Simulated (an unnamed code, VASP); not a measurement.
# Timings for BeSnBr6: PBEsol and r²SCAN

The system is a crystal of composition BeSnBr6. A relaxation of cell and atoms at the r²SCAN+rVV10 level (8 atoms, 4×4×4 k mesh) took 73 s in the unnamed code, on 4 threads of an Intel Xeon at 2.5 GHz (Skylake/Cascade Lake).

Starting cell: 8 atoms, space group Fm-3m, edges of 7.197 Å, angles of 60°, 32.95 Å³ per atom. Relaxation of cell and atoms, run with the unnamed code. Settings: plane waves to 500 eV with PAW; a 4×4×4 k mesh; no spin polarisation. r²SCAN+rVV10 took 73 s on 4 threads of an Intel Xeon at 2.5 GHz (Skylake/Cascade Lake). Result: relaxed volume 33.06 Å³/atom, no gap.

The cell is the same as at the start above. Single point with forces and stress, computed with VASP 6.6.1. Settings: plane waves to 600 eV with PAW (Be, Br, Sn_d); a 4×4×4 k mesh; no spin polarisation; PBEsol. Result: no gap, pressure 0.0 GPa.

The r²SCAN+rVV10 run was launched with `dft run input.yaml --threads 4 --pin off --max-ram 4608MiB --backend cpu --events-out ev --progress --plain --runs-dir out`.

Times are wall-clock times, each measured once on a shared host, where other jobs can slow it. The times of the unnamed code are those of a development build of December 2026. The results hold for the settings shown, and need not be converged.
